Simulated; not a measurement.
# WC4: results and run times by method

The system is a crystal of composition WC4. A run at the r²SCAN level (5 atoms, 12×12×6 k mesh) took 6.2 s, on 1 thread of an AMD EPYC 9R45 (Zen 5).

Cell: 5 atoms, space group P-6m2, edges of 2.976, 2.976 and 6.654 Å, angles of 90°, 90° and 120°, 10.21 Å³ per atom. Single points with forces and stress, run with an electronic-structure code. Settings: a 12×12×6 k mesh; no spin polarisation. Hardware for each run: 1 thread of an AMD EPYC 9R45 (Zen 5).

| Method | Basis | Gap (eV) | Pressure (GPa) | Largest force (eV/Å) | Wall time | Notes |
| --- | --- | --- | --- | --- | --- | --- |
| PBE | PAW, 420 eV | none | 0.0 | 0.001 | 56 s | also bands on a path, DOS, Bader charges, populations and fields on a grid |
| r²SCAN | PAW, 500 eV | none | −4.0 | 0.302 | 6.2 s |  |

No cost ratio is given, since the runs differ in settings.

The r²SCAN run was launched with `dft run input.yaml --threads 1 --pin off --max-ram 2560MiB --backend cpu --events-out ev --progress --plain --runs-dir out`.

Each time is the wall time of a single run on a shared host, where other jobs can slow it. The program was a development build of December 2026, and later builds may differ in speed. Results belong to these settings; their convergence is not shown here.
